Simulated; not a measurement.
# The cost of calculations on C4H6O4Si

C4H6O4Si (SMILES C[SiH2]Oc1coc(=O)o1) has 15 atoms, and is taken here as neutral and with spin multiplicity 1. A run at the CCSD(T)/def2-SVP level (160 basis functions) took 68 s, on 4 threads of an Arm Neoverse V1.

Neighbour distances include: Si–O 1.71 Å, Si–C 1.86 Å, C–O 1.18 to 1.39 Å, C–C 1.34 Å. Single points, run with an electronic-structure code. Hardware for each run: 4 threads of an Arm Neoverse V1.

| Method | Basis | Energy (hartree) | Correlation energy (hartree) | Wall time | Notes |
| --- | --- | --- | --- | --- | --- |
| MP2 | def2-TZVPP (374 functions) | −745.25461 | −1.66862 | 13 s | 13 frozen orbitals |
| CCSD(T) | def2-SVP (160 functions) | −744.36539 | −1.42719 | 68 s | 13 frozen orbitals |

No ratio is drawn from the two times, since the runs differ in settings.

Another geometry was used too. Neighbour distances include: Si–O 1.68 Å, Si–C 1.89 Å, C–O 1.19 to 1.38 Å, C–C 1.34 Å. Single point, computed with an electronic-structure code. Settings: def2-SVP (160 functions); no search from other starts. r²SCAN-D4 took 2.4 s on 4 threads of an Arm Neoverse V1. Result: energy −745.75992 hartree.

The CCSD(T)/def2-SVP run was launched with `dft run input.yaml --threads 4 --pin off --max-ram 7830MiB --events-out events.jsonl --progress --plain --runs-dir runs`.

Times are wall-clock times, each measured once on a host shared with other jobs, which makes it rough. The times of the program are those of a development build of December 2026. Unless noted, its times include a search for a lower state from other starts. The results hold for the settings shown, and need not be converged.
